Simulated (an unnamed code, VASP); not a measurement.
# LiZr4N at 2 levels of theory: results, times and hardware

The system is a crystal of composition LiZr4N. A run at the r²SCAN level (6 atoms, 10×10×10 k mesh) took 2.2 min in the unnamed code, on 1 thread of an AMD EPYC (Zen 3).

Starting cell: 6 atoms, space group I4/m, edges of 5.760 Å, angles of 96.2°, 96.2° and 141.5°, 18.73 Å³ per atom. Relaxation of cell and atoms, run with VASP 6.6.1. Settings: plane waves to 750 eV with PAW (Li_sv, N, Zr_sv); a 10×10×10 k mesh; no spin polarisation; PBE. Result: relaxed volume 18.67 Å³/atom, no gap.

Another cell: 6 atoms, space group I4/m, edges of 5.751 Å, angles of 96.3°, 96.3° and 141.4°, 18.65 Å³ per atom. Single point with forces and stress, run with the unnamed code. Settings: plane waves to 500 eV with PAW; a 10×10×10 k mesh; no spin polarisation. r²SCAN took 2.2 min on 1 thread of an AMD EPYC (Zen 3). Result: no gap, pressure 0.0 GPa, largest force 0.127 eV/Å.

The r²SCAN run was launched with `dft run input.yaml --threads 1 --pin off --max-ram 2560MiB --backend cpu --events-out ev --progress --plain --runs-dir out`.

Times are wall-clock times, each measured once on a host shared with other jobs, which makes it rough. The unnamed code was a development build of December 2026, and later builds may differ in speed. The results hold for the settings shown, and need not be converged.
